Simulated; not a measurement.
# How long does r²SCAN take for CHClFTe?

CHClFTe (SMILES F[Te][CH+]Cl) has 5 atoms, and is taken here with a charge of +1 and with spin multiplicity 1. A run at the r²SCAN-D4/def2-SVP level (77 basis functions) needed 2.1 s, on 1 thread of an Arm Neoverse V2. Every run below took under ten seconds.

Neighbour distances: Te–F 1.93 Å, C–Te 2.05 Å, C–Cl 1.61 Å, C–H 1.09 Å. Single points, computed with an electronic-structure code. Hardware for each run: 1 thread of an Arm Neoverse V2.
- r²SCAN-D4 (def2-SVP, 77 functions; no search from other starts; core potential): 2.1 s; energy −866.17124 hartree, HOMO–LUMO gap 2.67 eV
- HF (STO-3G, 47 functions): 0.58 s; energy −7137.40125 hartree

No cost ratio is given, since the runs differ in settings.

The r²SCAN-D4/def2-SVP run was launched with `dft run input.yaml --threads 1 --pin off --max-ram 2610MiB --events-out events.jsonl --progress --plain --runs-dir runs`.

Times are wall-clock times, each measured once on a shared host, where other jobs can slow it. The times of the program are those of a development build of December 2026. Unless noted, its times include a search for a lower state from other starts. The results hold for the settings shown, and need not be converged.
